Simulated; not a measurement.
# What PBE and HSE06 cost for Si10NO24

The system is a supercell of composition Si10NO24 with a charge of −3 per cell. A run at the HSE06 level (35 atoms, 1×1×1 shifted k mesh) finished in 14 s, on 8 threads of an Intel Xeon 6975P-C (Granite Rapids), building on an earlier run. Every run below took under a minute.

Cell: 35 atoms, edges of 7.454, 7.454 and 10.042 Å, angles of 70.3°, 70.3° and 71.4°, 13.75 Å³ per atom. Single points with forces, computed with an electronic-structure code. Settings: a 1×1×1 shifted k mesh; no spin polarisation. Each one ran with 8 threads of an Intel Xeon 6975P-C (Granite Rapids).
- PBE (plane waves to 550 eV with PAW (an earlier set)): 2.7 s; gap 0.92 eV, largest force 0.032 eV/Å
- r²SCAN (plane waves to 500 eV with PAW (an earlier set)): 3.8 s; gap 1.15 eV, largest force 0.859 eV/Å
- HSE06 (plane waves to 420 eV with PAW (an earlier set); started from an earlier run; also populations and analysis of states): 14 s; gap 2.31 eV, largest force 1.885 eV/Å

No ratio to PBE is drawn for r²SCAN or HSE06, since the runs differ in settings.

The HSE06 run was launched with `dft run input.yaml --threads 8 --pin off --max-ram 19783MiB --backend cpu --events-out ev --progress --plain --runs-dir out`.

Times are wall-clock times, each measured once on a shared host, where other jobs can slow it. The times of the program are those of a development build of December 2026. Gaps lie between the cell's highest filled and lowest empty level on the k mesh. The 1×1×1 mesh is coarse, and a denser one would cost more. The results hold for the settings shown, and need not be converged.
